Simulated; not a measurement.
# The cost of calculations on C4H10GeSi

C4H10GeSi (SMILES C=C[SiH2][GeH2][CH]=C) has 16 atoms, and is taken here as neutral and with spin multiplicity 1. A run at the CCSD(T)/def2-SVP level (156 basis functions) finished in 74 s, on 2 threads of an Arm Neoverse V2. Every run below took under five minutes.

Neighbour distances include: Ge–Si 2.38 Å, Ge–C 1.95 Å, Si–C 1.88 Å, C–C 1.34 Å. Single points, run with an electronic-structure code. Each one ran with 2 threads of an Arm Neoverse V2.

| Method | Basis | Energy (hartree) | Correlation energy (hartree) | Wall time | Notes |
| --- | --- | --- | --- | --- | --- |
| MP2 | def2-TZVPP (354 functions) | −2522.65092 | −1.03664 | 26 s | 18 frozen orbitals |
| CCSD(T) | def2-SVP (156 functions) | −2522.04592 | −0.97054 | 74 s | 18 frozen orbitals |

No cost ratio is given, since the runs differ in settings.

Another geometry was used too. Neighbour distances include: Ge–Si 2.34 Å, Ge–C 1.96 Å, Si–C 1.88 Å, C–C 1.32 Å. Single point, computed with an electronic-structure code. Settings: def2-SVP (156 functions); no search from other starts. r²SCAN-D4 took 3.6 s on 2 threads of an Arm Neoverse V2. Result: energy −2524.28035 hartree, HOMO–LUMO gap 5.71 eV.

The CCSD(T)/def2-SVP run was launched with `dft run input.yaml --threads 2 --pin off --max-ram 5220MiB --events-out events.jsonl --progress --plain --runs-dir runs`.

Times are wall-clock times, each measured once on a host shared with other jobs, which makes it rough. The times of the program are those of a development build of December 2026. Unless noted, its times include a search for a lower state from other starts. Results belong to these settings; their convergence is not shown here.
